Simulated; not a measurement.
# The cost of calculations on CH3BNaSe

CH3BNaSe has 7 atoms, and is taken here with a charge of −1 and with spin multiplicity 1. A run at the CCSD(T)/def2-SVPD level (123 basis functions) needed 39 s, on 2 threads of an Arm Neoverse V1.

Neighbour distances: B–Se 1.84 Å, Na–B 3.06 Å, B–C 1.58 Å, C–H 1.11 to 1.12 Å. Single points, run with an electronic-structure code. Hardware for each run: 2 threads of an Arm Neoverse V1.
- MP2 (def2-TZVPPD, 217 functions; 12 frozen orbitals): 11 s; energy −2626.76971 hartree, correlation energy −0.74560 hartree
- CCSD(T) (def2-SVPD, 123 functions; 12 frozen orbitals): 39 s; energy −2626.16387 hartree, correlation energy −0.56165 hartree

No cost ratio is given, since the runs differ in settings.

The CCSD(T)/def2-SVPD run was launched with `dft run input.yaml --threads 2 --pin off --max-ram 4350MiB --events-out events.jsonl --progress --plain --runs-dir runs`.

Times are wall-clock times, each measured once on a shared host, where other jobs can slow it. The times of the program are those of a development build of December 2026. Unless noted, its times include a search for a lower state from other starts. The results hold for the settings shown, and need not be converged.
